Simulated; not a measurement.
# Timings for Cd2P3Br: PBEsol and r²SCAN

The system is a crystal of composition Cd2P3Br. A relaxation of cell and atoms at the r²SCAN+rVV10 level (6 atoms, 6×6×4 k mesh) needed 66 s, on 2 threads of an Arm Neoverse V1. Every run below took under five minutes.

Starting cell: 6 atoms, space group P-6m2, edges of 4.429, 4.429 and 6.817 Å, angles of 90°, 90° and 120°, 19.30 Å³ per atom. Relaxation of cell and atoms, run with an electronic-structure code. Settings: plane waves to 500 eV with PAW; a 6×6×4 k mesh; no spin polarisation. r²SCAN+rVV10 took 66 s on 2 threads of an Arm Neoverse V1. Result: relaxed volume 20.04 Å³/atom, no gap.

Starting cell: 6 atoms, space group P-6m2, edges of 4.243, 4.243 and 8.912 Å, angles of 90°, 90° and 120°, 23.16 Å³ per atom. Relaxation of cell and atoms, computed with an electronic-structure code. Settings: plane waves to 420 eV with PAW; a 6×6×2 k mesh; no spin polarisation. PBEsol took 32 s on 2 threads of an Arm Neoverse V1. Result: relaxed volume 19.30 Å³/atom, no gap.

The r²SCAN+rVV10 run was launched with `dft run input.yaml --threads 2 --pin off --max-ram 2211MiB --backend cpu --events-out ev --progress --plain --runs-dir out`.

Each time is the wall time of a single run on a host shared with other jobs, which makes it rough. The program was a development build of December 2026, and later builds may differ in speed. Results belong to these settings; their convergence is not shown here.
